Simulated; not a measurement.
C3H10O2Si2: results and run times by method

C3H10O2Si2 (SMILES COC1C[SiH2]O[SiH2]1) has 17 atoms, and is taken here as neutral and with spin multiplicity 1. A run at the CCSD(T)/def2-SVP level (156 basis functions) took 40 s, on 4 threads of an Arm Neoverse V1.

Neighbour distances include: Si–O 1.68 to 1.69 Å, Si–C 1.90 to 1.92 Å, C–O 1.41 to 1.42 Å, C–C 1.55 Å. Single points, run with an electronic-structure code. Each one ran with 4 threads of an Arm Neoverse V1.

Method   Basis                       Energy (hartree)  Correlation energy (hartree)  Wall time  Notes
MP2      def2-TZVPP (379 functions)  −848.44823        −1.22695                      12 s       15 frozen orbitals
CCSD(T)  def2-SVP (156 functions)    −847.77513        −1.08316                      40 s       15 frozen orbitals

No cost ratio is given, since the runs differ in settings.

Another geometry was used too. Neighbour distances include: Si–O 1.64 Å, Si–C 1.91 to 1.92 Å, C–O 1.40 to 1.42 Å, C–C 1.54 Å. Single point, computed with an electronic-structure code. Settings: def2-SVP (156 functions); no search from other starts. r²SCAN-D4 took 2.1 s on 4 threads of an Arm Neoverse V1. Result: energy −849.23436 hartree.

The CCSD(T)/def2-SVP run was launched with:
    dft run input.yaml --threads 4 --pin off --max-ram 7830MiB --events-out events.jsonl --progress --plain --runs-dir runs

Each time is the wall time of a single run on a shared host, where other jobs can slow it. The times of the program are those of a development build of December 2026. Unless noted, its times include a search for a lower state from other starts. Results belong to these settings; their convergence is not shown here.
